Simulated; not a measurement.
BHOCl2: results and run times by method

BHOCl2 has 5 atoms, and is taken here with a charge of +1 and with spin multiplicity 2. A run at the CCSD(T)/def2-QZVPP level (284 basis functions) finished in 15 s, on one NVIDIA H100 GPU and 2 threads of an AMD EPYC 7R13 (Zen 3).

Neighbour distances: B–Cl 1.75 to 1.76 Å, B–O 1.34 Å, O–H 0.96 Å. Single points, computed with an electronic-structure code. Settings: unrestricted.

Method     Basis                       Energy (hartree)  Correlation energy (hartree)  Wall time  Hardware                                            Notes
PBE-D4     def2-TZVPP (160 functions)  −1020.39291       –                             8.5 s      2 threads, AMD EPYC 7R13 (Zen 3)
r²SCAN-D4  def2-TZVPP (160 functions)  −1020.76337       –                             15 s       2 threads, AMD EPYC 7R13 (Zen 3)
B3LYP-D4   def2-TZVPP (160 functions)  −1020.90762       –                             7.5 s      2 threads, AMD EPYC 7R13 (Zen 3)
PBE0-D4    def2-TZVPP (160 functions)  −1020.45425       –                             8.0 s      2 threads, AMD EPYC 7R13 (Zen 3)
ωB97M-V    def2-TZVPP (160 functions)  −1020.78481       –                             31 s       2 threads, AMD EPYC 7R13 (Zen 3)
B2PLYP     def2-TZVPP (160 functions)  −1020.53389       –                             15 s       2 threads, AMD EPYC 7R13 (Zen 3)                    12 frozen orbitals
CCSD(T)    def2-TZVPP (160 functions)  −1019.68598       −0.74883                      4.0 s      1 × NVIDIA H100 + 2 threads, AMD EPYC 7R13 (Zen 3)  12 frozen orbitals
CCSD(T)    def2-QZVPP (284 functions)  −1019.77459       −0.80734                      15 s       1 × NVIDIA H100 + 2 threads, AMD EPYC 7R13 (Zen 3)  12 frozen orbitals

No ratio to PBE-D4/def2-TZVPP is drawn for the higher levels, because of different hardware or settings or searches for a lower state. The T1 diagnostic reaches 0.052, so coupled cluster is less dependable here than usual.

Another geometry was used too. Neighbour distances: B–Cl 1.61 to 1.62 Å, B–O 1.23 Å, O–H 0.88 Å. The geometry need not be a minimum. Single point, computed with an electronic-structure code. Settings: def2-SVPD (105 functions); unrestricted. RPA@HF (12 frozen orbitals) took 9.1 s on 2 threads of an AMD EPYC 7R13 (Zen 3). Result: energy −1019.07018 hartree, correlation energy −0.59956 hartree.

The CCSD(T)/def2-QZVPP run was launched with:
    dft run in.yaml --threads 2 --pin off --events-out ev --progress --plain --max-ram 22528MiB --backend cuda --devices 0, --max-vram 18GiB

Each time is the wall time of a single run on a shared host, where other jobs can slow it. Other jobs may have used the GPU too. The program was a development build of December 2026, and later builds may differ in speed. Unless noted, its times include a search for a lower state from other starts. The results hold for the settings shown, and need not be converged.
